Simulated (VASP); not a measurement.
# What PBE and r²SCAN cost for YRhB4

The system is a periodic cell of composition YRhB4. A run at the r²SCAN level (24 atoms, 6×3×9 k mesh) took 11 min in VASP, on one NVIDIA H100 GPU and 4 MPI ranks on an AMD EPYC 7R13 (Zen 3).

Cell: 24 atoms, space group Pbam, edges of 5.956, 11.550 and 3.561 Å, angles of 90°, 10.21 Å³ per atom. Single points with forces, stress and field gradients, computed with VASP 6.6.1. Settings: a 6×3×9 k mesh; no spin polarisation.

| Method | Basis | Gap (eV) | Pressure (GPa) | Largest force (eV/Å) | Wall time | Hardware |
| --- | --- | --- | --- | --- | --- | --- |
| PBE | PAW (B, Rh_pv, Y_sv), 420 eV | none | 0.5 | 0.120 | 6.3 min | 1 × NVIDIA H100 + 1 MPI rank, AMD EPYC 7R13 (Zen 3) |
| r²SCAN | PAW (B, Rh_pv, Y_sv), 460 eV | none | 0.0 | 0.015 | 11 min | 1 × NVIDIA H100 + 4 MPI ranks, AMD EPYC 7R13 (Zen 3) |

No ratio is drawn from the two times, since the runs differ in hardware and settings. The time of r²SCAN includes a first step with PBE, which took 6.5 min. A busy host probably lengthened the runs of PBE and r²SCAN.

Each step of the r²SCAN run was launched with `mpirun -np 4 vasp_std > vasp.out`.

Each time is the wall time of a single run on a host shared with other jobs, which makes it rough. Other jobs may have used the GPU too. The results hold for the settings shown, and need not be converged.
